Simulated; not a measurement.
How long does CCSD(T) take for SiH5S2?

SiH5S2 has 8 atoms, and is taken here with a charge of +1 and with spin multiplicity 1. A run at the CCSD(T)/def2-TZVPP level (196 basis functions) took 36 s, on 2 threads of an Arm Neoverse V2. Every run below took under a minute.

Neighbour distances: Si–S 2.22 to 2.31 Å, S–H 1.35 to 1.40 Å. Single points, computed with an electronic-structure code. Settings: def2-TZVPP (196 functions). Hardware for each run: 2 threads of an Arm Neoverse V2.

Method     Energy (hartree)  Correlation energy (hartree)  HOMO–LUMO gap (eV)  Wall time  Notes
PBE-D4     −1088.03105       –                             –                   2.2 s
r²SCAN-D4  −1088.42858       –                             –                   4.0 s
B3LYP-D4   −1088.57862       –                             –                   2.5 s
PBE0-D4    −1088.11335       –                             3.08                2.7 s
ωB97M-V    −1088.42066       –                             –                   8.5 s
CCSD(T)    −1087.10372       −0.58816                      –                   36 s       15 frozen orbitals

On like hardware and at like settings, r²SCAN-D4 took about 1.8 times as long as PBE-D4, ωB97M-V about 3.9 times and CCSD(T) about 16 times.

The CCSD(T) run was launched with:
    dft run in.yaml --threads 2 --pin off --events-out ev --progress --plain --max-ram 4352MiB

Times are wall-clock times, each measured once on a shared host, where other jobs can slow it. The program was a development build of December 2026, and later builds may differ in speed. Unless noted, its times include a search for a lower state from other starts. The results hold for the settings shown, and need not be converged.
